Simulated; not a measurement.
# What BLYP and CCSD(T) cost for SnI2Cl2

SnI2Cl2 (SMILES [Cl][Sn]([Cl])([I])[I]) has 5 atoms, and is taken here as neutral and with spin multiplicity 1. A run at the CCSD(T)/def2-TZVPP level (234 basis functions) took 14 s, on 8 threads of an Intel Xeon 6975P-C (Granite Rapids). Every run below took under a minute.

Neighbour distances: Sn–I 2.65 Å, Sn–Cl 2.30 Å. Single points, run with an electronic-structure code. Settings: core potential. Hardware for each run: 8 threads of an Intel Xeon 6975P-C (Granite Rapids).

| Method | Basis | Energy (hartree) | Correlation energy (hartree) | HOMO–LUMO gap (eV) | Dipole (D) | Wall time | Notes |
| --- | --- | --- | --- | --- | --- | --- | --- |
| BLYP-D4 | def2-TZVPP (234 functions) | −1730.18534 | – | 2.75 | – | 0.85 s |  |
| revPBE-D4 | def2-TZVPP (234 functions) | −1730.31044 | – | 2.90 | – | 0.85 s |  |
| B97M-V | def2-TZVPP (234 functions) | −1730.06947 | – | 3.47 | – | 2.5 s |  |
| r²SCAN-D4 | def2-TZVPP (234 functions) | −1730.59664 | – | 3.28 | 1.43 | 1.7 s | also forces |
| HSE06-D4 | def2-TZVPP (234 functions) | −1730.06022 | – | 4.01 | – | 1.8 s |  |
| PBE0-D4 | def2-TZVPP (234 functions) | −1730.07987 | – | 4.76 | – | 1.6 s |  |
| ωB97X-V | def2-TZVPP (234 functions) | −1730.15700 | – | 8.95 | – | 3.0 s |  |
| PBE-QIDH | def2-TZVPP (234 functions) | −1729.40414 | – | – | – | 2.7 s | 22 frozen orbitals |
| MP2 | def2-QZVPP (386 functions) | −1728.19933 | −2.27048 | – | – | 6.0 s | 22 frozen orbitals |
| RPA@PBE | def2-TZVPP (234 functions) | −1728.07122 | −2.24182 | – | – | 2.4 s | 22 frozen orbitals |
| CCSD(T) | def2-TZVPP (234 functions) | −1727.57606 | −1.67844 | – | – | 14 s | 22 frozen orbitals |

With matching settings and hardware, PBE-QIDH/def2-TZVPP took about 1.1 times as long as B97M-V/def2-TZVPP, RPA@PBE/def2-TZVPP about as long and CCSD(T)/def2-TZVPP about 5.6 times. No ratio to B97M-V/def2-TZVPP is drawn for MP2/def2-QZVPP, since the runs differ in settings.

The CCSD(T)/def2-TZVPP run was launched with `dft run in.yaml --threads 8 --pin off --events-out ev --progress --plain --max-ram 20889MiB`.

Times are wall-clock times, each measured once on a shared host, where other jobs can slow it. The program was a development build of December 2026, and later builds may differ in speed. Unless noted, its times include a search for a lower state from other starts. Results belong to these settings; their convergence is not shown here.
